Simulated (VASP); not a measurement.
# C31N: results and run times by method

The system is a supercell of composition C31N. A run at the HSE06 level (32 atoms, 1×1×1 k mesh) took 6.0 min in VASP, on one NVIDIA H100 GPU and 1 MPI rank on an Intel Xeon Platinum 8481C (Sapphire Rapids).

Cell: 32 atoms, edges of 6.155 Å, angles of 109.5°, 5.61 Å³ per atom. Single point with forces, stress, populations and field gradients, run with VASP 6.6.1. Settings: plane waves to 520 eV with PAW (C, N); a 1×1×1 k mesh; spin-polarised; total moment held. HSE06 (PRECFOCK = Fast) took 6.0 min on one NVIDIA H100 GPU and 1 MPI rank on an Intel Xeon Platinum 8481C (Sapphire Rapids). Result: pressure 3.2 GPa, largest force 0.346 eV/Å, net moment 1.00 μB.

The time of HSE06 includes a first step with PBE, which took 48 s.

Another structure of this composition, at the start: 32 atoms, edges of 6.183 Å, angles of 109.5°, 5.69 Å³ per atom. Relaxation of the atoms, run with VASP 6.6.1. Settings: plane waves to 520 eV with PAW (C, N); a 2×2×2 k mesh; no spin polarisation. PBE took 69 min with 1 MPI rank on an AMD EPYC (Zen 5). Result: no gap.

Each step of the HSE06 run was launched with `mpirun -np 1 vasp_std > vasp.out`.

Each time is the wall time of a single run on a host shared with other jobs, which makes it rough. Other jobs may have used the GPU too. The 1×1×1 and 2×2×2 meshes are coarse, and a denser one would cost more. The results hold for the settings shown, and need not be converged.
